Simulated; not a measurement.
How long does r²SCAN take for AlSiH7SO?

AlSiH7SO (SMILES [OH][AlH2-][SH+][SiH3]) has 11 atoms, and is taken here as neutral and with spin multiplicity 1. A run at the r²SCAN-D4/def2-SVP level (103 basis functions) needed 2.2 s, on 2 threads of an Arm Neoverse V1.

Neighbour distances include: Si–S 2.18 Å, Al–S 2.50 Å, Al–O 1.65 Å, S–H 1.32 Å. Single points, run with an electronic-structure code. Hardware for each run: 2 threads of an Arm Neoverse V1.

Method     Basis                     Energy (hartree)  Wall time  Notes
r²SCAN-D4  def2-SVP (103 functions)  −1009.12495       2.2 s      no search from other starts
HF         STO-3G (39 functions)     −995.71905        0.16 s

No cost ratio is given, since the runs differ in settings.

The r²SCAN-D4/def2-SVP run was launched with:
    dft run input.yaml --threads 2 --pin off --max-ram 4350MiB --events-out events.jsonl --progress --plain --runs-dir runs

Times are wall-clock times, each measured once on a shared host, where other jobs can slow it. The program was a development build of December 2026, and later builds may differ in speed. Unless noted, its times include a search for a lower state from other starts. The results hold for the settings shown, and need not be converged.
